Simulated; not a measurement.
# What HF and r²SCAN cost for CHInOSi

CHInOSi has 5 atoms, and is taken here as neutral and with spin multiplicity 1. A run at the r²SCAN-D4/def2-SVP level (77 basis functions) needed 1.3 s, on 1 thread of an Intel Xeon 6975P-C (Granite Rapids).

Neighbour distances include: In–Si 2.86 Å, In–O 2.17 Å, In–C 2.68 Å, Si–C 1.80 Å. Single points, computed with an electronic-structure code. Each run used 1 thread of an Intel Xeon 6975P-C (Granite Rapids).
- r²SCAN-D4 (def2-SVP, 77 functions; no search from other starts; core potential): 1.3 s; energy −593.30391 hartree, HOMO–LUMO gap 0.93 eV
- HF (STO-3G, 47 functions): 0.77 s; energy −6080.17400 hartree

No cost ratio is given, since the runs differ in settings.

The r²SCAN-D4/def2-SVP run was launched with `dft run input.yaml --threads 1 --pin off --max-ram 2610MiB --events-out events.jsonl --progress --plain --runs-dir runs`.

Each time is the wall time of a single run on a shared host, where other jobs can slow it. The times of the program are those of a development build of December 2026. Unless noted, its times include a search for a lower state from other starts. Results belong to these settings; their convergence is not shown here.
